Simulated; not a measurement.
# What r²SCAN and CCSD(T) cost for C5H6BrN

C5H6BrN (SMILES Cc1cc[nH]c1Br) has 13 atoms, and is taken here as neutral and with spin multiplicity 1. A run at the CCSD(T)/def2-SVP level (146 basis functions) needed 18 s, on 2 threads of an Intel Xeon 6975P-C (Granite Rapids).

Neighbour distances include: C–Br 1.88 Å, C–N 1.38 Å, C–C 1.39 to 1.50 Å, N–H 1.02 Å. Single points, computed with an electronic-structure code. Hardware for each run: 2 threads of an Intel Xeon 6975P-C (Granite Rapids).
- MP2 (def2-TZVPP, 318 functions; 15 frozen orbitals): 13 s; energy −2821.06222 hartree, correlation energy −1.29697 hartree
- CCSD(T) (def2-SVP, 146 functions; 15 frozen orbitals): 18 s; energy −2820.32617 hartree, correlation energy −1.14670 hartree

No ratio is drawn from the two times, since the runs differ in settings.

Another geometry was used too. Neighbour distances include: C–Br 1.88 Å, C–N 1.36 Å, C–C 1.37 to 1.49 Å, N–H 1.01 Å. Single point, run with an electronic-structure code. Settings: def2-SVP (146 functions); no search from other starts. r²SCAN-D4 took 1.6 s on 2 threads of an Intel Xeon 6975P-C (Granite Rapids). Result: energy −2822.39867 hartree, HOMO–LUMO gap 4.80 eV.

The CCSD(T)/def2-SVP run was launched with `dft run input.yaml --threads 2 --pin off --max-ram 5220MiB --events-out events.jsonl --progress --plain --runs-dir runs`.

Each time is the wall time of a single run on a host shared with other jobs, which makes it rough. The program was a development build of December 2026, and later builds may differ in speed. Unless noted, its times include a search for a lower state from other starts. The results hold for the settings shown, and need not be converged.
